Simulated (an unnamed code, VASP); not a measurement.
# What r²SCAN cost for CsPbCl3

The system is a crystal of composition CsPbCl3. A relaxation of cell and atoms at the r²SCAN+rVV10 level (10 atoms, 4×4×4 k mesh) finished in 3.0 min in the unnamed code, on 4 threads of an Arm Neoverse V1.

Starting cell: 10 atoms, space group R-3, edges of 8.610 Å, angles of 53.2°, 37.97 Å³ per atom. Relaxation of cell and atoms, run with the unnamed code. Further output: fields on a grid. Settings: plane waves to 500 eV with PAW; a 4×4×4 k mesh; no spin polarisation. r²SCAN+rVV10 took 3.0 min on 4 threads of an Arm Neoverse V1. Result: relaxed volume 37.51 Å³/atom, gap 4.26 eV.

Starting cell: 10 atoms, space group R-3, edges of 8.448 Å, angles of 53°, 35.68 Å³ per atom. Relaxation of cell and atoms, computed with VASP 6.6.1. Settings: plane waves to 500 eV with PAW (Cl, Cs_sv, Pb_d); a 4×4×4 k mesh; no spin polarisation; PBEsol. Result: relaxed volume 37.95 Å³/atom, gap 3.66 eV.

The r²SCAN+rVV10 run was launched with `dft run input.yaml --threads 4 --pin off --max-ram 4608MiB --backend cpu --events-out ev --progress --plain --runs-dir out`.

Each time is the wall time of a single run on a host shared with other jobs, which makes it rough. The times of the unnamed code are those of a development build of December 2026. Gaps are read on the k mesh, which can miss the band edges. Results belong to these settings; their convergence is not shown here.
